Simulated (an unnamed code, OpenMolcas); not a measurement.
# BH2TeCl: CAM-B3LYP and CCSD

BH2TeCl has 5 atoms, and is taken here with a charge of −1 and with spin multiplicity 2. A run at the CCSD/ANO-RCC-VDZP level (85 basis functions) finished in 40 s in OpenMolcas, on 1 thread of an Arm Neoverse V2.

Neighbour distances: B–Te 2.11 Å, B–Cl 1.70 Å, Te–H 1.64 Å, B–H 1.17 Å. Single point, run with OpenMolcas 26.06. Settings: ANO-RCC-VDZP (85 functions); restricted open-shell; DKH8. CCSD (24 frozen orbitals) took 40 s on 1 thread of an Arm Neoverse V2. Result: energy −7278.50423 hartree.

Another geometry was used too. Neighbour distances: B–Te 1.84 Å, B–Cl 2.13 Å, Te–H 1.32 Å, B–H 1.26 Å. The geometry need not be a minimum. Single point with forces, run with the unnamed code. Settings: x2c-TZVPPall (161 functions); unrestricted; CAM-B3LYP. Result: energy −7281.88588 hartree.

The CCSD/ANO-RCC-VDZP run was launched with `pymolcas mol.input > mol.log`.

Each time is the wall time of a single run on a host shared with other jobs, which makes it rough. The results hold for the settings shown, and need not be converged.
